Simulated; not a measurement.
# How long does CCSD(T) take for CH5B2F?

CH5B2F has 9 atoms, and is taken here as neutral and with spin multiplicity 1. A run at the CCSD(T)/def2-TZVPP level (194 basis functions) took 48 s, on 2 threads of an Arm Neoverse V2. Every run below took under a minute.

Neighbour distances include: B–C 1.44 Å, B–B 1.72 Å, F–H 0.93 Å, C–H 1.07 Å. No bond of normal length joins CH4B2 and HF, which come within 2.18 Å. Single points, run with an electronic-structure code. Settings: def2-TZVPP (194 functions). Hardware for each run: 2 threads of an Arm Neoverse V2.

| Method | Energy (hartree) | Correlation energy (hartree) | HOMO–LUMO gap (eV) | Wall time | Notes |
| --- | --- | --- | --- | --- | --- |
| PBE-D4 | −190.45885 | – | – | 1.6 s |  |
| r²SCAN-D4 | −190.59245 | – | – | 3.1 s |  |
| B3LYP-D4 | −190.71778 | – | – | 2.2 s |  |
| PBE0-D4 | −190.47882 | – | 8.43 | 2.1 s |  |
| ωB97M-V | −190.61462 | – | – | 7.0 s |  |
| CCSD(T) | −190.31439 | −0.69943 | – | 48 s | 4 frozen orbitals |

With matching settings and hardware, r²SCAN-D4 took about 1.9 times as long as PBE-D4, ωB97M-V about 4.2 times and CCSD(T) about 29 times.

The CCSD(T) run was launched with `dft run in.yaml --threads 2 --pin off --events-out ev --progress --plain --max-ram 4352MiB`.

Each time is the wall time of a single run on a host shared with other jobs, which makes it rough. The times of the program are those of a development build of December 2026. Unless noted, its times include a search for a lower state from other starts. The results hold for the settings shown, and need not be converged.
